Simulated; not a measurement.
The cost of calculations on In3Sb2

In3Sb2 has 5 atoms, and is taken here with a charge of +1 and with spin multiplicity 1. A run at the CCSD(T)/def2-SVP level (130 basis functions) took 65 s, on 4 threads of an Arm Neoverse V1, building on an earlier run. Every run below took under five minutes.

Neighbour distances: Sb–Sb 2.68 Å, In–Sb 2.93 to 3.33 Å, In–In 3.27 Å. Single points, run with an electronic-structure code. Settings: no search from other starts; core potential; started from an earlier run. Hardware for each run: 4 threads of an Arm Neoverse V1.

Method     Basis                      Energy (hartree)  Correlation energy (hartree)  HOMO–LUMO gap (eV)  Wall time  Notes
PBE-D4     def2-TZVP (250 functions)  −1050.90473       –                             1.05                5.5 s      also forces
revPBE-D4  def2-TZVP (250 functions)  −1051.15514       –                             1.06                4.7 s
r²SCAN-D4  def2-TZVP (250 functions)  −1051.27005       –                             1.20                10 s
B3LYP-D4   def2-TZVP (250 functions)  −1051.25973       –                             2.03                11 s
PBE0-D4    def2-TZVP (250 functions)  −1050.89938       –                             2.34                11 s
PBE-QIDH   def2-TZVP (250 functions)  −1049.86133       –                             –                   17 s       20 frozen orbitals
MP2        def2-TZVP (250 functions)  −1047.61912       −1.51016                      –                   15 s       20 frozen orbitals
CCSD(T)    def2-SVP (130 functions)   −1046.57754       −0.49475                      –                   65 s       20 frozen orbitals

No ratio to PBE-D4/def2-TZVP is drawn for the higher levels, since the runs differ in settings.

The CCSD(T)/def2-SVP run was launched with:
    dft run in.yaml --threads 4 --pin off --events-out ev --progress --plain --max-ram 4787MiB

Times are wall-clock times, each measured once on a host shared with other jobs, which makes it rough. The program was a development build of December 2026, and later builds may differ in speed. Results belong to these settings; their convergence is not shown here.
